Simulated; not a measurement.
# How long does RPA@PBE take for Ti3H?

Ti3H has 4 atoms, and is taken here with a charge of +1 and with spin multiplicity 1. A run at the RPA@PBE/def2-TZVP level (141 basis functions) finished in 22 s, on 4 threads of an Intel Xeon Platinum 8175M (Skylake), building on an earlier run. Every run below took under a minute.

Neighbour distances: Ti–Ti 2.35 to 2.52 Å, Ti–H 1.81 Å. Single points, computed with an electronic-structure code. Settings: def2-TZVP (141 functions); no search from other starts; started from an earlier run. Each run used 4 threads of an Intel Xeon Platinum 8175M (Skylake).

| Method | Energy (hartree) | Correlation energy (hartree) | HOMO–LUMO gap (eV) | Wall time | Notes |
| --- | --- | --- | --- | --- | --- |
| PBE-D4 | −2547.94427 | – | 0.12 | 4.6 s |  |
| B97M-V | −2547.91095 | – | 0.58 | 15 s |  |
| r²SCAN-D4 | −2548.46489 | – | 0.42 | 8.0 s |  |
| HF | −2545.28085 | – | 6.34 | 13 s |  |
| BHLYP-D4 | −2548.35661 | – | 3.69 | 15 s |  |
| PBE0-D4 | −2547.91646 | – | 2.18 | 12 s |  |
| ωB97M-V | −2548.30224 | – | 5.69 | 57 s |  |
| MP2 | −2546.27374 | −0.99285 | – | 32 s | 15 frozen orbitals |
| RPA@PBE | −2546.90593 | −1.86990 | – | 22 s | 15 frozen orbitals |

No ratio to PBE-D4 is drawn for the higher levels, because of a start from an earlier run.

The RPA@PBE run was launched with `dft run in.yaml --threads 4 --pin off --events-out ev --progress --plain --max-ram 3916MiB`.

Each time is the wall time of a single run on a shared host, where other jobs can slow it. The times of the program are those of a development build of December 2026. The results hold for the settings shown, and need not be converged.
